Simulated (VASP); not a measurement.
# Ti3Sn at 5 levels of theory: results, times and hardware

The system is a crystal of composition Ti3Sn. A run at the HSE06 level (4 atoms, 4×4×4 k mesh) needed 76 min in VASP, with 1 MPI rank on an AMD EPYC 9R14 (Zen 4).

Cell: 4 atoms, space group Pm-3m, edges of 4.157 Å, angles of 90°, 17.96 Å³ per atom. Single points, run with VASP 6.6.1. Settings: no spin polarisation.
- PBE (plane waves to 520 eV with PAW (Sn_d, Ti_sv); 8×8×8 mesh; also field gradients): 30 s with 1 MPI rank on an Intel Xeon 6975P-C (Granite Rapids); no gap, pressure 0.8 GPa
- r²SCAN (plane waves to 520 eV with PAW (Sn_d, Ti_sv); 5×5×5 mesh; also fields on a grid): 3.6 min with 1 MPI rank on an Intel Xeon Platinum 8259CL (Cascade Lake); no gap, pressure 0.2 GPa
- HSE06 (plane waves to 400 eV with PAW (Sn_d, Ti_sv); 4×4×4 mesh; also fields on a grid): 76 min with 1 MPI rank on an AMD EPYC 9R14 (Zen 4); no gap, pressure −1.9 GPa

No ratio to PBE is drawn for r²SCAN or HSE06, since the runs differ in hardware and settings. The times of r²SCAN and HSE06 include a first step with PBE, which took 34 s and 12 s.

The starting cell is the same as above. Relaxations of cell and atoms, run with VASP 6.6.1. Settings: plane waves to 600 eV with PAW (Sn_d, Ti_sv); no spin polarisation. Each run used 1 MPI rank on an Intel Xeon Platinum 8488C (Sapphire Rapids).
- PBEsol (11×11×11 mesh): 5.6 min; relaxed volume 17.38 Å³/atom, no gap
- r²SCAN-D4 (7×7×7 mesh): 8.9 min; relaxed volume 17.87 Å³/atom, no gap

No cost ratio is given, since the runs differ in settings.

Each step of the HSE06 run was launched with `mpirun -np 1 vasp_std > vasp.out`.

Each time is the wall time of a single run on a host shared with other jobs, which makes it rough. Results belong to these settings; their convergence is not shown here.
